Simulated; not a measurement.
# Timings for HfMo2O8: PBE and r²SCAN

The system is a periodic cell of composition HfMo2O8. A run at the r²SCAN level (22 atoms, 4×4×3 k mesh) finished in 2.1 min, on 1 thread of an Arm Neoverse V2. Every run below took under five minutes.

Cell: 22 atoms, space group C2/c, edges of 7.020, 7.020 and 7.559 Å, angles of 115.9°, 115.9° and 70.4°, 13.48 Å³ per atom. Single points with forces, stress, populations, fields on a grid and field gradients, run with an electronic-structure code. Settings: a 4×4×3 k mesh; no spin polarisation. Each run used 1 thread of an Arm Neoverse V2.
- PBE (plane waves to 420 eV with PAW): 68 s; gap 2.74 eV, pressure −3.7 GPa, largest force 1.111 eV/Å
- r²SCAN (plane waves to 500 eV with PAW): 2.1 min; gap 3.07 eV, pressure −8.6 GPa, largest force 1.724 eV/Å

No ratio is drawn from the two times, since the runs differ in settings. The forces show that the atoms are well away from equilibrium.

The r²SCAN run was launched with `dft run input.yaml --threads 1 --pin off --max-ram 2560MiB --backend cpu --events-out ev --progress --plain --runs-dir out`.

Each time is the wall time of a single run on a host shared with other jobs, which makes it rough. The times of the program are those of a development build of December 2026. Gaps are read on the k mesh, which can miss the band edges. Results belong to these settings; their convergence is not shown here.
